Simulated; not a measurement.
How long does CCSD(T) take for BSiH2?

BSiH2 has 4 atoms, and is taken here as neutral and with spin multiplicity 4, which need not be its ground state. A run at the CCSD(T)/def2-QZVPP level (187 basis functions) finished in 10 s, on 4 threads of an Arm Neoverse V2. Every run below took under a minute.

Neighbour distances: B–Si 1.87 Å, Si–H 1.49 Å. The geometry need not be a minimum. Single points, computed with an electronic-structure code.

Method          Basis                       Energy (hartree)  Correlation energy (hartree)  Wall time  Hardware                                               Notes
PBE             6-31G (26 functions)        −315.08983        –                             0.45 s     1 thread, AMD EPYC 7R13 (Zen 3)                        unrestricted
r²SCAN          6-31G (26 functions)        −315.24657        –                             1.0 s      1 thread, AMD EPYC 7R13 (Zen 3)                        unrestricted
HF              6-31G (26 functions)        −314.55418        –                             0.31 s     1 thread, AMD EPYC 7R13 (Zen 3)                        unrestricted
B3LYP           6-31G (26 functions)        −315.30313        –                             0.60 s     1 thread, AMD EPYC 7R13 (Zen 3)                        unrestricted
PBE0            6-31G (26 functions)        −315.12429        –                             0.57 s     1 thread, AMD EPYC 7R13 (Zen 3)                        unrestricted
ωB97M-V         6-31G (26 functions)        −315.23295        –                             2.5 s      1 thread, AMD EPYC 7R13 (Zen 3)                        unrestricted
B2PLYP          6-31G (26 functions)        −315.09326        –                             0.76 s     1 thread, AMD EPYC 7R13 (Zen 3)                        6 frozen orbitals; unrestricted
MP2             6-31G (26 functions)        −314.62099        −0.06681                      0.18 s     1 thread, Intel Xeon Platinum 8488C (Sapphire Rapids)  6 frozen orbitals; unrestricted; no search from other starts
RPA@PBE         6-31G (26 functions)        −314.70409        −0.16419                      0.51 s     1 thread, AMD EPYC 7R13 (Zen 3)                        6 frozen orbitals; unrestricted
SC-NEVPT2(5,5)  6-31G (26 functions)        −314.62260        –                             0.61 s     1 thread, AMD EPYC 7R13 (Zen 3)                        frozen core; restricted open-shell
CCSD(T)         6-31G (26 functions)        −314.64798        −0.09380                      0.51 s     1 thread, AMD EPYC 7R13 (Zen 3)                        6 frozen orbitals; unrestricted
CCSD(T)         def2-QZVPP (187 functions)  −314.84686        −0.20324                      10 s       4 threads, Arm Neoverse V2                             6 frozen orbitals; unrestricted
CCSDT(Q)        6-31G (26 functions)        −314.64877        −0.09459                      2.9 s      1 thread, AMD EPYC 7R13 (Zen 3)                        6 frozen orbitals; unrestricted
CCSDTQ          6-31G (26 functions)        −314.64880        −0.09462                      10 s       1 × NVIDIA H100 + 2 threads, AMD EPYC 7R13 (Zen 3)     6 frozen orbitals; unrestricted
full CI         6-31G (26 functions)        −314.64879        –                             6.5 s      1 × NVIDIA H100 + 2 threads, AMD EPYC 7R13 (Zen 3)     6 frozen orbitals; restricted open-shell

No ratio to PBE/6-31G is drawn for the higher levels, because of different hardware or settings or searches for a lower state. CCSDTQ/6-31G lies 0.82 millihartree below CCSD(T)/6-31G.

The CCSD(T)/def2-QZVPP run was launched with:
    dft run in.yaml --threads 4 --pin off --events-out ev --progress --plain --max-ram 9574MiB

Each time is the wall time of a single run on a shared host, where other jobs can slow it. Other jobs may have used the GPU too. The times of the program are those of a development build of December 2026. Unless noted, its times include a search for a lower state from other starts. Results belong to these settings; their convergence is not shown here.
